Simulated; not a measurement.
# What PBE and r²SCAN cost for Hf3TiN4

The system is a crystal of composition Hf3TiN4. A run at the r²SCAN level (8 atoms, 12×12×4 k mesh) finished in 57 s, on 4 threads of an Intel Xeon Platinum 8259CL (Cascade Lake).

Cell: 8 atoms, space group P4/mmm, edges of 3.176, 3.176 and 8.978 Å, angles of 90°, 11.32 Å³ per atom. Single points with forces and stress, computed with an electronic-structure code. Settings: no spin polarisation. Each one ran with 4 threads of an Intel Xeon Platinum 8259CL (Cascade Lake).

| Method | Basis | k mesh | Gap (eV) | Pressure (GPa) | Largest force (eV/Å) | Wall time | Notes |
| --- | --- | --- | --- | --- | --- | --- | --- |
| PBE | PAW, 420 eV | 6×6×2 | none | −0.1 | 0.043 | 2.1 s |  |
| r²SCAN | PAW, 500 eV | 12×12×4 | none | −3.8 | 0.111 | 57 s | also bands on a path, DOS, Bader charges, populations and fields on a grid |

No cost ratio is given, since the runs differ in settings.

The r²SCAN run was launched with `dft run input.yaml --threads 4 --pin off --max-ram 8192MiB --backend cpu --events-out ev --progress --plain --runs-dir out`.

Times are wall-clock times, each measured once on a shared host, where other jobs can slow it. The program was a development build of December 2026, and later builds may differ in speed. The results hold for the settings shown, and need not be converged.
